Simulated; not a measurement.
Timings for C5H12O: PBE, CCSD(T) and more

C5H12O has 18 atoms, and is taken here with a charge of +1 and with spin multiplicity 2. A run at the CCSD(T)/def2-TZVPP level (354 basis functions) needed 1.8 min, on one NVIDIA H100 GPU and 2 threads of an AMD EPYC 7R13 (Zen 3).

Neighbour distances: C–O 1.41 Å, C–C 1.52 to 1.53 Å, O–H 0.96 Å, C–H 1.09 to 1.10 Å. Single points, computed with an electronic-structure code. Settings: unrestricted. Each run used one NVIDIA H100 GPU and 2 threads of an AMD EPYC 7R13 (Zen 3).

Method     Basis                       Energy (hartree)  Correlation energy (hartree)  Wall time  Notes
PBE-D4     def2-TZVPP (354 functions)  −272.38414        –                             8.0 s
r²SCAN-D4  def2-TZVPP (354 functions)  −272.57215        –                             13 s
B3LYP-D4   def2-TZVPP (354 functions)  −272.75237        –                             7.0 s
PBE0-D4    def2-TZVPP (354 functions)  −272.40663        –                             5.0 s
ωB97M-V    def2-TZVPP (354 functions)  −272.57130        –                             10 s
B2PLYP     def2-TZVPP (354 functions)  −272.47132        –                             6.0 s      6 frozen orbitals
MP2        def2-QZVPP (702 functions)  −272.10366        −1.13834                      22 s       6 frozen orbitals
CCSD(T)    def2-TZVPP (354 functions)  −272.14368        −1.19114                      1.8 min    6 frozen orbitals

No ratio to PBE-D4/def2-TZVPP is drawn for the higher levels, because of different settings or searches for a lower state.

The CCSD(T)/def2-TZVPP run was launched with:
    dft run in.yaml --threads 2 --pin off --events-out ev --progress --plain --max-ram 22528MiB --backend cuda --devices 0, --max-vram 18GiB

Times are wall-clock times, each measured once on a shared host, where other jobs can slow it. Other jobs may have used the GPU too. The times of the program are those of a development build of December 2026. Unless noted, its times include a search for a lower state from other starts. Results belong to these settings; their convergence is not shown here.
